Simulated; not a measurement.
# What PBE and r²SCAN cost for Cs2LiTlI6

The system is a crystal of composition Cs2LiTlI6. A run at the r²SCAN level (10 atoms, 4×4×4 k mesh) finished in 31 s, on 2 threads of an Arm Neoverse V1. Every run below took under a minute.

Cell: 10 atoms, space group Fm-3m, edges of 8.472 Å, angles of 60°, 43.00 Å³ per atom. Single points with forces, stress and bands on a path, run with an electronic-structure code. Settings: a 4×4×4 k mesh; no spin polarisation. Each one ran with 2 threads of an Arm Neoverse V1.
- PBE (plane waves to 420 eV with PAW): 14 s; no gap, pressure 0.5 GPa, largest force 0.125 eV/Å
- r²SCAN (plane waves to 500 eV with PAW): 31 s; no gap, pressure 0.0 GPa, largest force 0.001 eV/Å

No ratio is drawn from the two times, since the runs differ in settings.

The r²SCAN run was launched with `dft run input.yaml --threads 2 --pin off --max-ram 3686MiB --backend cpu --events-out ev --progress --plain --runs-dir out`.

Each time is the wall time of a single run on a host shared with other jobs, which makes it rough. The program was a development build of December 2026, and later builds may differ in speed. The results hold for the settings shown, and need not be converged.
